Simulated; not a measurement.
# What PBE and CCSD(T) cost for C2H8N2O

C2H8N2O (SMILES COC(N)N) has 13 atoms, and is taken here as neutral and with spin multiplicity 1. A run at the CCSD(T)/def2-TZVPP level (267 basis functions) needed 1.9 min, on 4 threads of an Intel Xeon Platinum 8488C (Sapphire Rapids). Every run below took under five minutes.

Neighbour distances: C–O 1.41 Å, C–N 1.43 to 1.44 Å, N–H 1.01 Å, C–H 1.09 to 1.10 Å. Single points, computed with an electronic-structure code. Each one ran with 4 threads of an Intel Xeon Platinum 8488C (Sapphire Rapids).

| Method | Basis | Energy (hartree) | Correlation energy (hartree) | HOMO–LUMO gap (eV) | Dipole (D) | Wall time | Notes |
| --- | --- | --- | --- | --- | --- | --- | --- |
| PBE-D4 | def2-TZVPP (267 functions) | −265.54070 | – | 5.99 | 0.32 | 1.8 s | also forces |
| r²SCAN-D4 | def2-TZVPP (267 functions) | −265.70814 | – | 7.11 | 0.30 | 2.7 s | also forces |
| B3LYP-D4 | def2-TZVPP (267 functions) | −265.87422 | – | 7.76 | 0.24 | 2.9 s | also forces |
| PBE0-D4 | def2-TZVPP (267 functions) | −265.55808 | – | 8.37 | – | 1.9 s |  |
| ωB97X-V | def2-TZVPP (267 functions) | −265.77339 | – | 12.74 | – | 4.4 s |  |
| B2PLYP | def2-TZVPP (267 functions) | −265.64320 | – | – | – | 3.8 s | 5 frozen orbitals |
| MP2 | def2-QZVPP (525 functions) | −265.35174 | −1.08697 | – | – | 19 s | 5 frozen orbitals |
| CCSD(T) | def2-TZVPP (267 functions) | −265.34318 | −1.09113 | – | – | 1.9 min | 5 frozen orbitals |

With matching settings and hardware, r²SCAN-D4/def2-TZVPP took about 1.5 times as long as PBE-D4/def2-TZVPP, and B3LYP-D4/def2-TZVPP about 1.6 times. No ratio to PBE-D4/def2-TZVPP is drawn for the other higher levels, since the runs differ in settings.

The CCSD(T)/def2-TZVPP run was launched with `dft run in.yaml --threads 4 --pin off --events-out ev --progress --plain --max-ram 10444MiB`.

Times are wall-clock times, each measured once on a shared host, where other jobs can slow it. The program was a development build of December 2026, and later builds may differ in speed. Unless noted, its times include a search for a lower state from other starts. The results hold for the settings shown, and need not be converged.
